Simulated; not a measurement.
# CClGaGe at 2 levels of theory: results, times and hardware

CClGaGe has 4 atoms, and is taken here with a charge of +1 and with spin multiplicity 2. A run at the r²SCAN-D4/def2-SVP level (96 basis functions) finished in 4.5 s, on 2 threads of an Intel Xeon Platinum 8259CL (Cascade Lake). Every run below took under a minute.

Neighbour distances: Ga–Cl 2.60 Å, Ge–C 1.83 Å, C–Cl 1.68 Å. Single points, run with an electronic-structure code. Settings: unrestricted. Each one ran with 2 threads of an Intel Xeon Platinum 8259CL (Cascade Lake).
- r²SCAN-D4 (def2-SVP, 96 functions; no search from other starts): 4.5 s; energy −4499.06661 hartree
- HF (STO-3G, 50 functions): 29 s; energy −4444.39030 hartree

No cost ratio is given, since the runs differ in settings. ⟨S²⟩ of the unrestricted determinant reaches 2.12, against 0.75 for a pure spin state.

The r²SCAN-D4/def2-SVP run was launched with `dft run input.yaml --threads 2 --pin off --max-ram 4350MiB --events-out events.jsonl --progress --plain --runs-dir runs`.

Each time is the wall time of a single run on a shared host, where other jobs can slow it. The times of the program are those of a development build of December 2026. Unless noted, its times include a search for a lower state from other starts. Results belong to these settings; their convergence is not shown here.
